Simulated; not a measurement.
How long does CCSD(T) take for C4H12N2?

C4H12N2 (SMILES CCNC(C)N) has 18 atoms, and is taken here as neutral and with spin multiplicity 1. A run at the CCSD(T)/def2-SVP level (144 basis functions) took 2.0 min, on 2 threads of an AMD EPYC (Zen 3). Every run below took under five minutes.

Neighbour distances: C–N 1.46 to 1.47 Å, C–C 1.53 Å, N–H 1.02 Å, C–H 1.09 to 1.11 Å. Single points, computed with an electronic-structure code. Each one ran with 2 threads of an AMD EPYC (Zen 3).

Method   Basis                       Energy (hartree)  Correlation energy (hartree)  Wall time  Notes
MP2      def2-TZVPP (354 functions)  −268.58726        −1.13602                      46 s       6 frozen orbitals
CCSD(T)  def2-SVP (144 functions)    −268.17751        −1.02551                      2.0 min    6 frozen orbitals

No ratio is drawn from the two times, since the runs differ in settings.

Another geometry was used too. Neighbour distances: C–N 1.44 to 1.46 Å, C–C 1.53 Å, N–H 1.01 to 1.02 Å, C–H 1.09 to 1.10 Å. Single point, computed with an electronic-structure code. Settings: def2-SVP (144 functions); no search from other starts. r²SCAN-D4 took 7.5 s on 2 threads of an AMD EPYC (Zen 3). Result: energy −268.78077 hartree.

The CCSD(T)/def2-SVP run was launched with:
    dft run input.yaml --threads 2 --pin off --max-ram 4350MiB --events-out events.jsonl --progress --plain --runs-dir runs

Times are wall-clock times, each measured once on a shared host, where other jobs can slow it. The times of the program are those of a development build of December 2026. Unless noted, its times include a search for a lower state from other starts. Results belong to these settings; their convergence is not shown here.
